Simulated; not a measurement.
# How long does CCSD(T) take for C3H4N?

C3H4N has 8 atoms, and is taken here with a charge of −1 and with spin multiplicity 1. A run at the CCSD(T)/def2-TZVPPD level (216 basis functions) needed 2.0 min, on 2 threads of an Arm Neoverse V1.

Neighbour distances: C–N 1.56 Å, C–C 1.30 to 1.33 Å, N–H 1.02 to 1.04 Å, C–H 1.10 Å. Single points, computed with an electronic-structure code. Settings: def2-TZVPPD (216 functions). Hardware for each run: 2 threads of an Arm Neoverse V1.

| Method | Energy (hartree) | Correlation energy (hartree) | HOMO–LUMO gap (eV) | Wall time | Notes |
| --- | --- | --- | --- | --- | --- |
| PBE-D4 | −171.14160 | – | – | 3.2 s |  |
| r²SCAN-D4 | −171.24579 | – | – | 7.0 s |  |
| B3LYP-D4 | −171.36504 | – | – | 5.5 s |  |
| PBE0-D4 | −171.13937 | – | 2.17 | 5.5 s |  |
| ωB97M-V | −171.27282 | – | – | 17 s |  |
| CCSD(T) | −170.97985 | −0.77043 | – | 2.0 min | 4 frozen orbitals |

On like hardware and at like settings, r²SCAN-D4 took about 2.2 times as long as PBE-D4, ωB97M-V about 5.4 times and CCSD(T) about 38 times. The highest filled level lies above zero in at least one run, where the extra charge is then held only by the finite basis.

The CCSD(T) run was launched with `dft run in.yaml --threads 2 --pin off --events-out ev --progress --plain --max-ram 4352MiB`.

Each time is the wall time of a single run on a shared host, where other jobs can slow it. The times of the program are those of a development build of December 2026. Unless noted, its times include a search for a lower state from other starts. The results hold for the settings shown, and need not be converged.
